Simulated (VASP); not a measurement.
# Timings for SnSi31: PBEsol and HSE06

The system is a periodic cell of composition SnSi31. A run at the HSE06 level (64 atoms, 1×1×1 k mesh) took 9.4 min in VASP, on one NVIDIA H100 GPU and 1 MPI rank on an AMD EPYC 7R13 (Zen 3).

Cell: 64 atoms, space group C2/m, edges of 10.947 Å, angles of 90°, 20.50 Å³ per atom. Single points with forces and stress, computed with VASP 6.6.1. Settings: plane waves to 520 eV with PAW (Si, Sn_d); no spin polarisation.
- PBEsol (1×1×1 shifted mesh): 11 min with 1 MPI rank on an AMD EPYC 7R43 (Zen 3); gap 1.65 eV, pressure 0.1 GPa, largest force 0.022 eV/Å
- HSE06 (1×1×1 mesh; PRECFOCK = Fast): 9.4 min on one NVIDIA H100 GPU and 1 MPI rank on an AMD EPYC 7R13 (Zen 3); gap 1.21 eV, pressure 0.4 GPa, largest force 0.036 eV/Å

No cost ratio is given, since the runs differ in hardware and settings. The time of HSE06 includes a first step with PBE, which took 3.1 min. A busy host probably lengthened the run of HSE06.

Each step of the HSE06 run was launched with `mpirun -np 1 vasp_gam > vasp.out`.

Times are wall-clock times, each measured once on a host shared with other jobs, which makes it rough. Gaps are read on the k mesh, which can miss the band edges. Results belong to these settings; their convergence is not shown here.
